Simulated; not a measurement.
# Timings for TiSi4: PBE, PBE0 and more

TiSi4 has 5 atoms, and is taken here with a charge of +1 and with spin multiplicity 2. A run at the PBE0-D4/def2-TZVP level (193 basis functions) needed 33 s, on 4 threads of an Arm Neoverse V2. Every run below took under a minute.

Neighbour distances: Ti–Si 2.37 Å, Si–Si 2.43 to 2.46 Å. Single points, computed with an electronic-structure code. Settings: def2-TZVP (193 functions); unrestricted; no search from other starts. Each run used 4 threads of an Arm Neoverse V2.

| Method | Energy (hartree) | Wall time | Notes |
| --- | --- | --- | --- |
| PBE-D4 | −2006.36426 | 17 s | started from an earlier run |
| r²SCAN-D4 | −2006.99805 | 47 s | started from an earlier run |
| PBE0-D4 | −2006.43672 | 33 s |  |

No ratio to PBE-D4 is drawn for r²SCAN-D4 or PBE0-D4, because of different settings or a start from an earlier run. ⟨S²⟩ of the unrestricted determinant reaches 1.11, against 0.75 for a pure spin state.

The PBE0-D4 run was launched with `dft run in.yaml --threads 4 --pin off --events-out ev --progress --plain --max-ram 4787MiB`.

Times are wall-clock times, each measured once on a shared host, where other jobs can slow it. The times of the program are those of a development build of December 2026. The results hold for the settings shown, and need not be converged.
